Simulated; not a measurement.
# The cost of calculations on CGeLiS

CGeLiS (SMILES [S][C]1=[Ge+][Li-]1) has 4 atoms, and is taken here as neutral and with spin multiplicity 2. A run at the r²SCAN-D4/def2-SVP level (73 basis functions) needed 20 s, on 1 thread of an AMD EPYC (Zen 3). Every run below took under a minute.

Neighbour distances: Ge–C 1.80 Å, Li–Ge 2.56 Å, C–S 1.62 Å, Li–C 2.08 Å. Single points, computed with an electronic-structure code. Settings: unrestricted. Hardware for each run: 1 thread of an AMD EPYC (Zen 3).

| Method | Basis | Energy (hartree) | Wall time | Notes |
| --- | --- | --- | --- | --- |
| r²SCAN-D4 | def2-SVP (73 functions) | −2520.31662 | 20 s | no search from other starts |
| HF | STO-3G (37 functions) | −2489.61732 | 26 s |  |

No ratio is drawn from the two times, since the runs differ in settings. ⟨S²⟩ of the unrestricted determinant reaches 1.48, against 0.75 for a pure spin state. A busy host probably lengthened the runs of r²SCAN-D4/def2-SVP and HF/STO-3G.

The r²SCAN-D4/def2-SVP run was launched with `dft run input.yaml --threads 1 --pin off --max-ram 2610MiB --events-out events.jsonl --progress --plain --runs-dir runs`.

Times are wall-clock times, each measured once on a host shared with other jobs, which makes it rough. The times of the program are those of a development build of December 2026. Unless noted, its times include a search for a lower state from other starts. Results belong to these settings; their convergence is not shown here.
